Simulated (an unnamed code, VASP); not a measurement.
How long does r²SCAN take for PbGe2P2?

The system is a crystal of composition PbGe2P2. A relaxation of cell and atoms at the r²SCAN+rVV10 level (10 atoms, 6×6×4 k mesh) finished in 3.1 min in the unnamed code, on 4 threads of an Intel Xeon Platinum 8259CL (Cascade Lake).

Starting cell: 10 atoms, space group Cmcm, edges of 8.284, 8.284 and 5.821 Å, angles of 90°, 90° and 146.7°, 21.95 Å³ per atom. Relaxation of cell and atoms, run with the unnamed code. Settings: plane waves to 500 eV with PAW; a 6×6×4 k mesh; no spin polarisation. r²SCAN+rVV10 took 3.1 min on 4 threads of an Intel Xeon Platinum 8259CL (Cascade Lake). Result: relaxed volume 22.40 Å³/atom, no gap.

The cell is the same as at the start above. Single point with forces, stress and fields on a grid, computed with VASP 6.6.1. Settings: plane waves to 500 eV with PAW (Ge_d, P, Pb_d); a 4×4×4 k mesh; no spin polarisation; PBEsol with 1 MPI rank on an Intel Xeon (Emerald Rapids). Result: no gap, pressure 0.0 GPa, largest force 0.034 eV/Å.

The r²SCAN+rVV10 run was launched with:
    dft run input.yaml --threads 4 --pin off --max-ram 4608MiB --backend cpu --events-out ev --progress --plain --runs-dir out

Times are wall-clock times, each measured once on a host shared with other jobs, which makes it rough. The unnamed code was a development build of December 2026, and later builds may differ in speed. Results belong to these settings; their convergence is not shown here.
